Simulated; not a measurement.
What revPBE and PBE0 cost for AlSiH4OCl

AlSiH4OCl has 8 atoms, and is taken here as neutral and with spin multiplicity 1. A geometry optimisation at the PBE0/6-31G* level (80 basis functions) took 92 s, on 1 thread of an Arm Neoverse V2. Every run below took under five minutes.

Neighbour distances at the start: Si–O 1.65 Å, Al–O 1.71 Å, Cl–H 1.33 Å, Si–H 1.49 Å. No bond of normal length joins AlSiH3O and HCl, which come within 2.76 Å. Geometry optimisation, computed with an electronic-structure code. Settings: 6-31G* (80 functions). PBE0 took 92 s on 1 thread of an Arm Neoverse V2. Result: energy −1069.29475 hartree, dipole 2.64 D.

Neighbour distances at the start: Si–O 1.68 Å, Al–O 1.74 Å, Cl–H 1.34 Å, Si–H 1.50 Å. No bond of normal length joins AlSiH3O and HCl, which come within 2.76 Å. Geometry optimisation, computed with an electronic-structure code. Settings: def2-SVPD (130 functions). revPBE-D4 took 35 s on 4 threads of an Arm Neoverse V1. Result: energy −1069.26356 hartree, dipole 2.40 D.

The PBE0/6-31G* run was launched with:
    dft run input.yaml --threads 1 --pin off --max-ram 2048MiB --backend cpu --events-out ev --progress --plain --runs-dir out

Each time is the wall time of a single run on a host shared with other jobs, which makes it rough. The program was a development build of December 2026, and later builds may differ in speed. Unless noted, its times include a search for a lower state from other starts. Results belong to these settings; their convergence is not shown here.
